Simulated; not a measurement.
# Timings for C2H6GaNSi: CAM-B3LYP and r²SCAN50

C2H6GaNSi (SMILES N=C=[CH][GaH][SiH3]) has 11 atoms, and is taken here as neutral and with spin multiplicity 3, which need not be its ground state. A run at the r²SCAN50/aug-cc-pVTZ level (385 basis functions) took 42 s, on 4 threads of an AMD EPYC 9R45 (Zen 5). Every run below took under a minute.

Neighbour distances include: Ga–Si 2.41 Å, Ga–C 2.17 Å, C–N 1.31 Å, C–C 1.26 Å. The geometry need not be a minimum. Single point with forces, run with an electronic-structure code. Settings: aug-cc-pVTZ (385 functions); unrestricted; density fitting. r²SCAN50 took 42 s on 4 threads of an AMD EPYC 9R45 (Zen 5). Result: energy −2348.58144 hartree, dipole 5.45 D.

Another geometry was used too. Neighbour distances include: Ga–Si 2.35 Å, Ga–C 1.93 Å, C–N 1.18 Å, C–C 1.38 Å. The geometry need not be a minimum. Single point with forces, computed with an electronic-structure code. Settings: 6-31G (79 functions); unrestricted. CAM-B3LYP-D3(BJ) took 1.6 s on 4 threads of an AMD EPYC 9R45 (Zen 5). Result: energy −2348.34066 hartree, dipole 4.34 D.

The r²SCAN50/aug-cc-pVTZ run was launched with `dft run in.yaml --threads 4 --pin off --events-out ev --progress --plain --max-ram 10444MiB`.

Each time is the wall time of a single run on a shared host, where other jobs can slow it. The program was a development build of December 2026, and later builds may differ in speed. Unless noted, its times include a search for a lower state from other starts. The results hold for the settings shown, and need not be converged.
